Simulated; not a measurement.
# CHGeNaSi: results and run times by method

CHGeNaSi has 5 atoms, and is taken here as neutral and with spin multiplicity 1. A run at the r²SCAN-D4/def2-SVP level (84 basis functions) finished in 2.9 s, on 2 threads of an Intel Xeon at 2.5 GHz (Skylake/Cascade Lake). Every run below took under ten seconds.

Neighbour distances include: Ge–Si 2.39 Å, Na–Ge 2.88 Å, Ge–C 1.88 Å, Na–Si 2.84 Å. Single points, computed with an electronic-structure code. Hardware for each run: 2 threads of an Intel Xeon at 2.5 GHz (Skylake/Cascade Lake).
- r²SCAN-D4 (def2-SVP, 84 functions; no search from other starts): 2.9 s; energy −2566.91112 hartree
- HF (STO-3G, 42 functions): 0.54 s; energy −2535.06275 hartree

No ratio is drawn from the two times, since the runs differ in settings.

The r²SCAN-D4/def2-SVP run was launched with `dft run input.yaml --threads 2 --pin off --max-ram 4350MiB --events-out events.jsonl --progress --plain --runs-dir runs`.

Each time is the wall time of a single run on a shared host, where other jobs can slow it. The times of the program are those of a development build of December 2026. Unless noted, its times include a search for a lower state from other starts. Results belong to these settings; their convergence is not shown here.
